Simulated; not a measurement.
Al3Cl at 2 levels of theory: results, times and hardware

The system is a crystal of composition Al3Cl. A run at the r²SCAN level (8 atoms, 12×12×2 k mesh) finished in 7.7 s, on 1 thread of an AMD EPYC 9R45 (Zen 5). Every run below took under ten seconds.

Cell: 8 atoms, space group P-3m1, edges of 3.181, 3.181 and 18.077 Å, angles of 90°, 90° and 120°, 19.80 Å³ per atom. Single points with forces and stress, run with an electronic-structure code. Settings: no spin polarisation. Each run used 1 thread of an AMD EPYC 9R45 (Zen 5).

Method  Basis        k mesh   Gap (eV)  Pressure (GPa)  Largest force (eV/Å)  Wall time
PBE     PAW, 420 eV  6×6×2    none      0.4             0.175                 1.4 s
r²SCAN  PAW, 500 eV  12×12×2  none      −2.0            0.174                 7.7 s

No cost ratio is given, since the runs differ in settings.

The r²SCAN run was launched with:
    dft run input.yaml --threads 1 --pin off --max-ram 2560MiB --backend cpu --events-out ev --progress --plain --runs-dir out

Times are wall-clock times, each measured once on a shared host, where other jobs can slow it. The times of the program are those of a development build of December 2026. The results hold for the settings shown, and need not be converged.
